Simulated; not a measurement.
# C6H5NOS at 2 levels of theory: results, times and hardware

C6H5NOS (SMILES O=Cc1ncccc1S) has 14 atoms, and is taken here as neutral and with spin multiplicity 3, which need not be its ground state. A run at the PBE0/def2-SVPD level (230 basis functions) took 1.8 min, on 2 threads of an Intel Xeon at 2.5 GHz (Skylake/Cascade Lake).

Neighbour distances include: C–S 1.75 Å, C–O 1.23 Å, C–N 1.33 to 1.36 Å, C–C 1.39 to 1.48 Å. Single point, run with an electronic-structure code. Settings: def2-SVPD (230 functions); unrestricted. PBE0 took 1.8 min on 2 threads of an Intel Xeon at 2.5 GHz (Skylake/Cascade Lake). Result: energy −758.78447 hartree.

Another geometry was used too. Neighbour distances include: C–S 1.74 Å, C–O 1.22 Å, C–N 1.31 to 1.34 Å, C–C 1.37 to 1.46 Å. Single point, computed with an electronic-structure code. Settings: def2-SVP (155 functions); unrestricted; no search from other starts. r²SCAN-D4 took 8.1 s on 2 threads of an Intel Xeon 6975P-C (Granite Rapids). Result: energy −759.09055 hartree.

The PBE0/def2-SVPD run was launched with `dft run input.yaml --threads 2 --pin off --max-ram 5220MiB --events-out events.jsonl --progress --plain --runs-dir runs`.

Times are wall-clock times, each measured once on a shared host, where other jobs can slow it. The times of the program are those of a development build of December 2026. Unless noted, its times include a search for a lower state from other starts. Results belong to these settings; their convergence is not shown here.
